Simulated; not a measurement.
# What B3LYP and PBE0 cost for C6H3ClTi

C6H3ClTi has 11 atoms, and is taken here with a charge of +1 and with spin multiplicity 2. A run at the PBE0/def2-SVPD level (205 basis functions) needed 90 s, on 2 threads of an Arm Neoverse V2. Every run below took under five minutes.

Neighbour distances: Ti–Cl 2.17 Å, Ti–C 2.00 Å, C–C 1.23 Å, C–H 1.08 Å. Single point, computed with an electronic-structure code. Settings: def2-SVPD (205 functions); unrestricted. PBE0 took 90 s on 2 threads of an Arm Neoverse V2. Result: energy −1538.54503 hartree.

Another geometry was used too. Neighbour distances: Ti–Cl 2.17 Å, Ti–C 2.00 Å, C–C 1.22 Å, C–H 1.07 Å. Single point with forces, computed with an electronic-structure code. Settings: def2-SVP (148 functions); unrestricted; no search from other starts. B3LYP-D4 took 9.0 s on 4 threads of an Arm Neoverse V1. Result: energy −1539.23382 hartree.

The PBE0/def2-SVPD run was launched with `dft run input.yaml --threads 2 --pin off --max-ram 6090MiB --events-out events.jsonl --progress --plain --runs-dir runs`.

Each time is the wall time of a single run on a shared host, where other jobs can slow it. The program was a development build of December 2026, and later builds may differ in speed. Unless noted, its times include a search for a lower state from other starts. The results hold for the settings shown, and need not be converged.
